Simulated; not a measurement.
# The cost of calculations on WOCl2F2

WOCl2F2 has 6 atoms, and is taken here with a charge of +1 and with spin multiplicity 2. A run at the PBE0/def2-TZVPD level (255 basis functions) took 30 s, on 2 threads of an Intel Xeon 6975P-C (Granite Rapids). Every run below took under a minute.

Neighbour distances: W–Cl 2.28 Å, W–F 1.86 Å, W–O 1.67 Å. Single point with forces, run with an electronic-structure code. Settings: def2-TZVPP (233 functions); unrestricted; core potential. B97 took 29 s on 4 threads of an Arm Neoverse V1. Result: energy −1262.19283 hartree.

Neighbour distances: W–Cl 2.28 Å, W–F 1.86 Å, W–O 1.67 Å. Single point, run with an electronic-structure code. Settings: def2-TZVPD (255 functions); unrestricted; core potential. PBE0 took 30 s on 2 threads of an Intel Xeon 6975P-C (Granite Rapids). Result: energy −1261.80748 hartree.

The PBE0/def2-TZVPD run was launched with `dft run input.yaml --threads 2 --pin off --max-ram 5220MiB --events-out events.jsonl --progress --plain --runs-dir runs`.

Times are wall-clock times, each measured once on a host shared with other jobs, which makes it rough. The program was a development build of December 2026, and later builds may differ in speed. Unless noted, its times include a search for a lower state from other starts. Results belong to these settings; their convergence is not shown here.
